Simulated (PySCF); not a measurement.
# How long does B3LYP take for C3H12Ge2Si?

C3H12Ge2Si (SMILES C=CC[SiH2][GeH2][GeH3]) has 18 atoms, and is taken here as neutral and with spin multiplicity 1. An NMR calculation at the B3LYP/pcSseg-1 level (217 basis functions) finished in 47 s in PySCF, on 1 thread of an Arm Neoverse V1.

Neighbour distances include: Ge–Ge 2.43 Å, Ge–Si 2.39 Å, Si–C 1.90 Å, C–C 1.34 to 1.49 Å. NMR calculations, computed with PySCF 2.14.0 (with in-house routines). Settings: pcSseg-1 (217 functions); density fitting. Each one ran with 1 thread of an Arm Neoverse V1.

| Method | Mean C shielding (ppm) | Mean H shielding (ppm) | HOMO–LUMO gap (eV) | Wall time | Notes |
| --- | --- | --- | --- | --- | --- |
| B3LYP | 83.7 | 27.55 | 6.58 | 47 s |  |
| PBE0 | 89.1 | 27.34 | 7.02 | 51 s | continuum solvent, chloroform |

No cost ratio is given, since the runs differ in settings.

Each time is the wall time of a single run on a host shared with other jobs, which makes it rough. Results belong to these settings; their convergence is not shown here.
